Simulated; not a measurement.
# Timings for CH8B3N3O: r²SCAN, CCSD(T) and more

CH8B3N3O (SMILES CN1BNBNB1O) has 16 atoms, and is taken here as neutral and with spin multiplicity 1. A run at the CCSD(T)/def2-SVP level (152 basis functions) took 2.0 min, on 2 threads of an Intel Xeon at 2.5 GHz (Skylake/Cascade Lake). Every run below took under five minutes.

Neighbour distances include: C–N 1.46 Å, B–O 1.37 Å, B–N 1.42 to 1.45 Å, O–H 0.96 Å. Single points, run with an electronic-structure code. Hardware for each run: 2 threads of an Intel Xeon at 2.5 GHz (Skylake/Cascade Lake).

| Method | Basis | Energy (hartree) | Correlation energy (hartree) | Wall time | Notes |
| --- | --- | --- | --- | --- | --- |
| MP2 | def2-TZVPP (360 functions) | −356.55698 | −1.31269 | 40 s | 8 frozen orbitals |
| CCSD(T) | def2-SVP (152 functions) | −355.99739 | −1.15473 | 2.0 min | 8 frozen orbitals |

No ratio is drawn from the two times, since the runs differ in settings.

Another geometry was used too. Neighbour distances include: C–N 1.45 Å, B–O 1.37 Å, B–N 1.41 to 1.44 Å, O–H 0.96 Å. Single point, run with an electronic-structure code. Settings: def2-SVP (152 functions); no search from other starts. r²SCAN-D4 took 5.4 s on 2 threads of an Intel Xeon at 2.5 GHz (Skylake/Cascade Lake). Result: energy −356.78689 hartree, HOMO–LUMO gap 6.38 eV.

The CCSD(T)/def2-SVP run was launched with `dft run input.yaml --threads 2 --pin off --max-ram 5220MiB --events-out events.jsonl --progress --plain --runs-dir runs`.

Each time is the wall time of a single run on a shared host, where other jobs can slow it. The times of the program are those of a development build of December 2026. Unless noted, its times include a search for a lower state from other starts. Results belong to these settings; their convergence is not shown here.
